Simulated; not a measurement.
# How long does r²SCAN take for CH5BFGe?

CH5BFGe (SMILES C[BH](F)->[GeH]) has 9 atoms, and is taken here as neutral and with spin multiplicity 2. A run at the r²SCAN-D4/def2-SVP level (99 basis functions) finished in 1.9 s, on 2 threads of an Intel Xeon 6975P-C (Granite Rapids).

Neighbour distances include: B–Ge 2.27 Å, B–F 1.38 Å, B–C 1.61 Å, Ge–H 1.64 Å. Single points, run with an electronic-structure code. Settings: unrestricted. Each run used 2 threads of an Intel Xeon 6975P-C (Granite Rapids).
- r²SCAN-D4 (def2-SVP, 99 functions; no search from other starts): 1.9 s; energy −2242.30479 hartree
- HF (STO-3G, 38 functions): 0.32 s; energy −2214.41805 hartree

No ratio is drawn from the two times, since the runs differ in settings.

The r²SCAN-D4/def2-SVP run was launched with `dft run input.yaml --threads 2 --pin off --max-ram 4350MiB --events-out events.jsonl --progress --plain --runs-dir runs`.

Times are wall-clock times, each measured once on a shared host, where other jobs can slow it. The times of the program are those of a development build of December 2026. Unless noted, its times include a search for a lower state from other starts. Results belong to these settings; their convergence is not shown here.
